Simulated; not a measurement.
# Ge2Cl4 at 4 levels of theory: results, times and hardware

Ge2Cl4 has 6 atoms, and is taken here with a charge of +1 and with spin multiplicity 2. A run at the CCSD(T)/def2-SVP level (136 basis functions) took 73 s, on 4 threads of an Arm Neoverse V2, building on an earlier run. Every run below took under five minutes.

Neighbour distances: Ge–Cl 2.21 to 2.52 Å. Single points, computed with an electronic-structure code. Settings: unrestricted; no search from other starts. Each one ran with 4 threads of an Arm Neoverse V2.

| Method | Basis | Energy (hartree) | Correlation energy (hartree) | Wall time | Notes |
| --- | --- | --- | --- | --- | --- |
| PBE-D4 | def2-TZVP (244 functions) | −5993.37159 | – | 6.0 s | started from an earlier run |
| B97M-V | def2-TZVP (244 functions) | −5993.45669 | – | 20 s | started from an earlier run |
| PBE0-D4 | def2-TZVP (244 functions) | −5993.59258 | – | 14 s |  |
| CCSD(T) | def2-SVP (136 functions) | −5988.47668 | −1.01531 | 73 s | 38 frozen orbitals; started from an earlier run |

No ratio to PBE-D4/def2-TZVP is drawn for B97M-V/def2-TZVP, PBE0-D4/def2-TZVP or CCSD(T)/def2-SVP, because of different settings or a start from an earlier run.

The CCSD(T)/def2-SVP run was launched with `dft run in.yaml --threads 4 --pin off --events-out ev --progress --plain --max-ram 4787MiB`.

Each time is the wall time of a single run on a host shared with other jobs, which makes it rough. The times of the program are those of a development build of December 2026. Results belong to these settings; their convergence is not shown here.
